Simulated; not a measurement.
# C5H6BClO at 3 levels of theory: results, times and hardware

C5H6BClO (SMILES Bc1occ(C)c1Cl) has 14 atoms, and is taken here as neutral and with spin multiplicity 1. A run at the CCSD(T)/def2-SVP level (146 basis functions) finished in 37 s, on 4 threads of an Arm Neoverse V1.

Neighbour distances include: C–Cl 1.72 Å, C–O 1.34 to 1.40 Å, C–C 1.39 to 1.49 Å, B–C 1.51 Å. Single points, run with an electronic-structure code. Each run used 4 threads of an Arm Neoverse V1.
- MP2 (def2-TZVPP, 343 functions; 12 frozen orbitals): 13 s; energy −753.28305 hartree, correlation energy −1.32473 hartree
- CCSD(T) (def2-SVP, 146 functions; 12 frozen orbitals): 37 s; energy −752.63310 hartree, correlation energy −1.16021 hartree

No cost ratio is given, since the runs differ in settings.

Another geometry was used too. Neighbour distances include: C–Cl 1.70 Å, C–O 1.33 to 1.37 Å, C–C 1.37 to 1.49 Å, B–C 1.52 Å. Single point, computed with an electronic-structure code. Settings: def2-SVP (146 functions); no search from other starts. r²SCAN-D4 took 2.1 s on 4 threads of an Arm Neoverse V1. Result: energy −753.82717 hartree.

The CCSD(T)/def2-SVP run was launched with `dft run input.yaml --threads 4 --pin off --max-ram 7830MiB --events-out events.jsonl --progress --plain --runs-dir runs`.

Each time is the wall time of a single run on a shared host, where other jobs can slow it. The program was a development build of December 2026, and later builds may differ in speed. Unless noted, its times include a search for a lower state from other starts. The results hold for the settings shown, and need not be converged.
